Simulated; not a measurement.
# The cost of calculations on ScGa15As16

The system is a supercell of composition ScGa15As16 with a charge of −1 per cell. A run at the r²SCANh level (32 atoms, 1×1×1 shifted k mesh) finished in 9.8 min, on 8 threads of an AMD EPYC 7R43 (Zen 3).

Cell: 32 atoms, edges of 9.812 Å, angles of 109.5°, 22.72 Å³ per atom. Single points with forces, computed with an electronic-structure code. Settings: a 1×1×1 shifted k mesh; spin-polarised; total moment held. Each one ran with 8 threads of an Arm Neoverse V1.

| Method | Basis | Gap (eV) | Largest force (eV/Å) | Net moment (μB) | Wall time |
| --- | --- | --- | --- | --- | --- |
| LDA | PAW (an earlier set), 420 eV | 0.05 | 0.045 | 1.00 | 29 s |
| PBE | PAW (an earlier set), 550 eV | 0.10 | 0.010 | 1.00 | 39 s |
| r²SCAN | PAW (an earlier set), 500 eV | 0.21 | 0.203 | 1.00 | 57 s |

No ratio to PBE is drawn for r²SCAN, since the runs differ in settings.

Cell: 32 atoms, edges of 9.812 Å, angles of 109.5°, 22.72 Å³ per atom. Its atoms' positions may differ from those above. Single point with forces, run with an electronic-structure code. Settings: plane waves to 500 eV with PAW (an earlier set); a 1×1×1 shifted k mesh; spin-polarised; total moment held. r²SCANh took 9.8 min on 8 threads of an AMD EPYC 7R43 (Zen 3). Result: largest force 1.524 eV/Å.

At one k point in this cell, the results of r²SCANh may be off. The forces show that the atoms are well away from equilibrium.

The r²SCANh run was launched with `dft run input.yaml --threads 8 --pin off --max-ram 19783MiB --backend cpu --events-out ev --progress --plain --runs-dir out`.

Each time is the wall time of a single run on a host shared with other jobs, which makes it rough. The times of the program are those of a development build of December 2026. With spin, its times can include a search for a lower state. Gaps lie between the cell's highest filled and lowest empty level on the k mesh. The 1×1×1 mesh is coarse, and a denser one would cost more. The results hold for the settings shown, and need not be converged.
